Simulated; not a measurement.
# Timings for C5H10OSi: r²SCAN, CCSD(T) and more

C5H10OSi (SMILES C=CC(=C[SiH3])OC) has 17 atoms, and is taken here as neutral and with spin multiplicity 1. A run at the CCSD(T)/def2-SVP level (152 basis functions) needed 97 s, on 2 threads of an Intel Xeon at 2.5 GHz (Skylake/Cascade Lake).

Neighbour distances include: Si–C 1.87 Å, C–O 1.36 to 1.41 Å, C–C 1.34 to 1.47 Å, Si–H 1.49 to 1.50 Å. Single points, run with an electronic-structure code. Each run used 2 threads of an Intel Xeon at 2.5 GHz (Skylake/Cascade Lake).

| Method | Basis | Energy (hartree) | Correlation energy (hartree) | Wall time | Notes |
| --- | --- | --- | --- | --- | --- |
| MP2 | def2-TZVPP (368 functions) | −560.19945 | −1.18039 | 47 s | 11 frozen orbitals |
| CCSD(T) | def2-SVP (152 functions) | −559.68071 | −1.06850 | 97 s | 11 frozen orbitals |

No cost ratio is given, since the runs differ in settings.

Another geometry was used too. Neighbour distances include: Si–C 1.88 Å, C–O 1.38 to 1.41 Å, C–C 1.33 to 1.46 Å, Si–H 1.46 to 1.47 Å. Single point, computed with an electronic-structure code. Settings: def2-SVP (152 functions); no search from other starts. r²SCAN-D4 took 6.0 s on 2 threads of an Intel Xeon at 2.5 GHz (Skylake/Cascade Lake). Result: energy −560.72491 hartree, HOMO–LUMO gap 4.03 eV.

The CCSD(T)/def2-SVP run was launched with `dft run input.yaml --threads 2 --pin off --max-ram 5220MiB --events-out events.jsonl --progress --plain --runs-dir runs`.

Times are wall-clock times, each measured once on a host shared with other jobs, which makes it rough. The times of the program are those of a development build of December 2026. Unless noted, its times include a search for a lower state from other starts. Results belong to these settings; their convergence is not shown here.
